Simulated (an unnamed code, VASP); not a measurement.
# The cost of calculations on Ge9Si7

The system is a periodic cell of composition Ge9Si7. A run at the HSE06 level (64 atoms, 1×1×1 k mesh) took 31 s in the unnamed code, on one NVIDIA GB300 GPU and 8 threads of an Arm Neoverse V2.

Cell: 64 atoms, space group P1, edges of 11.124 Å, angles of 90°, 21.51 Å³ per atom. Single point with forces, populations and analysis of states, computed with the unnamed code. Settings: plane waves to 420 eV with PAW; a 1×1×1 k mesh; no spin polarisation. HSE06 took 31 s on one NVIDIA GB300 GPU and 8 threads of an Arm Neoverse V2. Result: gap 1.12 eV, largest force 0.032 eV/Å.

The cell is the same as above. Single point with forces, stress and fields on a grid, computed with VASP 6.6.1. Settings: plane waves to 520 eV with PAW (Ge_d, Si); a 1×1×1 shifted k mesh; no spin polarisation; PBEsol. Result: gap 1.64 eV, pressure 0.0 GPa, largest force 0.024 eV/Å.

The HSE06 run was launched with `dft run in.yaml --threads 8 --pin off --max-ram 118750MiB --runs-dir r --events-out ev --progress --plain --backend cuda --devices 0,`.

Times are wall-clock times, each measured once on a host shared with other jobs, which makes it rough. Other jobs may have used the GPU too. The times of the unnamed code are those of a development build of December 2026. Gaps are read on the k mesh, which can miss the band edges. The results hold for the settings shown, and need not be converged.
